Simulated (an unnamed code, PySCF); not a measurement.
# How long does PBE0 take for C5H6Se?

C5H6Se (SMILES C#CC(=C)[Se]C) has 12 atoms, and is taken here as neutral and with spin multiplicity 1. A TDDFT calculation at the PBE0/def2-SVPD level (189 basis functions) took 10 s in PySCF, on 1 thread of an AMD EPYC 9R45 (Zen 5).

Neighbour distances: C–Se 1.94 to 1.95 Å, C–C 1.20 to 1.41 Å, C–H 1.05 to 1.09 Å. Single points, run with the unnamed code. Each run used 4 threads of an Arm Neoverse V1.
- r²SCAN-D4 (def2-SVP, 132 functions; no search from other starts): energy −2595.03171 hartree
- HF (STO-3G, 49 functions): energy −2563.94396 hartree

Neighbour distances: C–Se 1.94 to 1.95 Å, C–C 1.20 to 1.41 Å, C–H 1.05 to 1.09 Å. TDDFT calculation with polarisability, computed with PySCF 2.14.0 (with in-house routines). Settings: def2-SVPD (189 functions); density fitting. PBE0 (6 singlets and 2 triplets) took 10 s on 1 thread of an AMD EPYC 9R45 (Zen 5). Result: lowest singlet excitation 4.26 eV, HOMO–LUMO gap 5.00 eV.

The r²SCAN-D4/def2-SVP run was launched with `dft run input.yaml --threads 4 --pin off --max-ram 7830MiB --events-out events.jsonl --progress --plain --runs-dir runs`.

Times are wall-clock times, each measured once on a host shared with other jobs, which makes it rough. Results belong to these settings; their convergence is not shown here.
